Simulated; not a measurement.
# Timings for C6H7BS: HF and r²SCAN

C6H7BS (SMILES BSC1=CC2C=CC12) has 15 atoms, and is taken here as neutral and with spin multiplicity 1. A run at the r²SCAN-D4/def2-SVP level (151 basis functions) took 2.6 s, on 4 threads of an Arm Neoverse V1.

Neighbour distances include: C–S 1.76 Å, B–S 1.75 Å, C–C 1.33 to 1.56 Å, C–H 1.07 to 1.08 Å. Single points, computed with an electronic-structure code. Each run used 4 threads of an Arm Neoverse V1.

| Method | Basis | Energy (hartree) | Wall time | Notes |
| --- | --- | --- | --- | --- |
| r²SCAN-D4 | def2-SVP (151 functions) | −655.28177 | 2.6 s | no search from other starts |
| HF | STO-3G (51 functions) | −645.94215 | 0.24 s |  |

No ratio is drawn from the two times, since the runs differ in settings.

The r²SCAN-D4/def2-SVP run was launched with `dft run input.yaml --threads 4 --pin off --max-ram 7830MiB --events-out events.jsonl --progress --plain --runs-dir runs`.

Times are wall-clock times, each measured once on a shared host, where other jobs can slow it. The program was a development build of December 2026, and later builds may differ in speed. Unless noted, its times include a search for a lower state from other starts. The results hold for the settings shown, and need not be converged.
